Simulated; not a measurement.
# What LDA and CCSD(T) cost for GeSiH6O2

GeSiH6O2 (SMILES [OH][GeH]([OH])[SiH3]) has 10 atoms, and is taken here as neutral and with spin multiplicity 1. A run at the CCSD(T)/def2-TZVPP level (236 basis functions) took 73 s, on 4 threads of an Intel Xeon Platinum 8488C (Sapphire Rapids). Every run below took under five minutes.

Neighbour distances include: Ge–Si 2.40 Å, Ge–O 1.78 Å, Ge–H 1.53 Å, Si–H 1.49 Å. Single points, run with an electronic-structure code. Each one ran with 4 threads of an Intel Xeon Platinum 8488C (Sapphire Rapids).

| Method | Basis | Energy (hartree) | Correlation energy (hartree) | HOMO–LUMO gap (eV) | Dipole (D) | Wall time | Notes |
| --- | --- | --- | --- | --- | --- | --- | --- |
| LDA | def2-TZVPP (236 functions) | −2515.24150 | – | 5.36 | – | 0.80 s |  |
| BLYP-D4 | def2-TZVPP (236 functions) | −2520.71389 | – | 5.41 | – | 1.2 s |  |
| B97M-V | def2-TZVPP (236 functions) | −2520.16985 | – | 5.99 | – | 4.0 s |  |
| r²SCAN-D4 | def2-TZVPP (236 functions) | −2520.57075 | – | 6.05 | 2.53 | 2.5 s | also forces |
| HSE06-D4 | def2-TZVPP (236 functions) | −2520.12268 | – | 6.79 | – | 2.1 s |  |
| PBE0-D4 | def2-TZVPP (236 functions) | −2520.13620 | – | 7.56 | – | 1.9 s |  |
| r²SCAN0-D4 | def2-TZVPP (236 functions) | −2520.52403 | – | 7.94 | – | 2.8 s |  |
| PBE-QIDH | def2-TZVPP (236 functions) | −2519.70126 | – | – | – | 3.4 s | 16 frozen orbitals |
| MP2 | def2-QZVPP (453 functions) | −2518.89215 | −1.18381 | – | – | 14 s | 16 frozen orbitals |
| RPA@PBE | def2-TZVPP (236 functions) | −2518.97828 | −1.40280 | – | – | 3.2 s | 16 frozen orbitals |
| CCSD(T) | def2-TZVPP (236 functions) | −2518.58155 | −0.93199 | – | – | 73 s | 16 frozen orbitals |

On like hardware and at like settings, PBE-QIDH/def2-TZVPP took about 2.8 times as long as BLYP-D4/def2-TZVPP, RPA@PBE/def2-TZVPP about 2.7 times and CCSD(T)/def2-TZVPP about 60 times. No ratio to BLYP-D4/def2-TZVPP is drawn for r²SCAN-D4/def2-TZVPP or MP2/def2-QZVPP, since the runs differ in settings.

The CCSD(T)/def2-TZVPP run was launched with `dft run in.yaml --threads 4 --pin off --events-out ev --progress --plain --max-ram 10444MiB`.

Times are wall-clock times, each measured once on a host shared with other jobs, which makes it rough. The times of the program are those of a development build of December 2026. Unless noted, its times include a search for a lower state from other starts. Results belong to these settings; their convergence is not shown here.
